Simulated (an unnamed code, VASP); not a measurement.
The cost of calculations on CoIn3

The system is a crystal of composition CoIn3. A run at the r²SCAN+U level (8 atoms, 6×6×6 k mesh) needed 17 min in VASP, with 1 MPI rank on an Intel Xeon.

Starting cell: 8 atoms, space group Pm-3n, edges of 5.591 Å, angles of 90°, 21.85 Å³ per atom. Relaxation of cell and atoms, computed with the unnamed code. Further output: populations. Settings: plane waves to 420 eV with PAW; a 4×4×4 k mesh; spin-polarised; PBE. Result: relaxed volume 20.18 Å³/atom, no gap.

Another cell: 8 atoms, space group Pm-3n, edges of 5.804 Å, angles of 90°, 24.44 Å³ per atom. Single point, run with VASP 6.6.1. Settings: plane waves to 660 eV with PAW (Co, In_d); a 6×6×6 k mesh; no spin polarisation. r²SCAN+U (U = 4.37 eV on Co) took 17 min with 1 MPI rank on an Intel Xeon. Result: no gap, pressure −8.8 GPa.

The time of r²SCAN+U includes a first step with PBE, which took 5.8 min.

Each step of the r²SCAN+U run was launched with:
    mpirun -np 1 vasp_std > vasp.out

Each time is the wall time of a single run on a shared host, where other jobs can slow it. The unnamed code was a development build of December 2026. Some runs may not have reached the lowest state. Results belong to these settings; their convergence is not shown here.
